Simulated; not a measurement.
# What PBEsol and HSE06 cost for In32AlAs32

The system is a supercell of composition In32AlAs32 with a charge of +2 per cell. A run at the HSE06 level (65 atoms, 1×1×1 shifted k mesh) finished in 1.9 min, on one NVIDIA GB200 GPU and 8 threads of an Arm Neoverse V2. Every run below took under five minutes.

Cell: 65 atoms, edges of 12.175 Å, angles of 90°, 27.76 Å³ per atom. Single point with forces, populations and analysis of states, run with an electronic-structure code. Settings: plane waves to 420 eV with PAW; a 1×1×1 shifted k mesh; spin-polarised; symmetry off. HSE06 took 1.9 min on one NVIDIA GB200 GPU and 8 threads of an Arm Neoverse V2. Result: largest force 0.043 eV/Å.

At one k point in this cell, the results of HSE06 may be off.

Starting cell: 65 atoms, edges of 12.175 Å, angles of 90°, 27.76 Å³ per atom. Its atoms' positions may differ from those above. Relaxation of the atoms, run with an electronic-structure code. Further output: populations. Settings: plane waves to 420 eV with PAW; a 1×1×1 shifted k mesh; spin-polarised; symmetry off. PBEsol took 20 s on one NVIDIA GB200 GPU and 8 threads of an Arm Neoverse V2. Result: gap 0.21 eV, net moment 1.00 μB.

The HSE06 run was launched with `dft run in.yaml --threads 8 --pin off --max-ram 118750MiB --runs-dir r --events-out ev --progress --plain --backend cuda --devices 0, --max-vram 170GiB`.

Times are wall-clock times, each measured once on a shared host, where other jobs can slow it. Other jobs may have used the GPU too. The times of the program are those of a development build of December 2026. With spin, its times can include a search for a lower state. Gaps lie between the cell's highest filled and lowest empty level on the k mesh. Results belong to these settings; their convergence is not shown here.
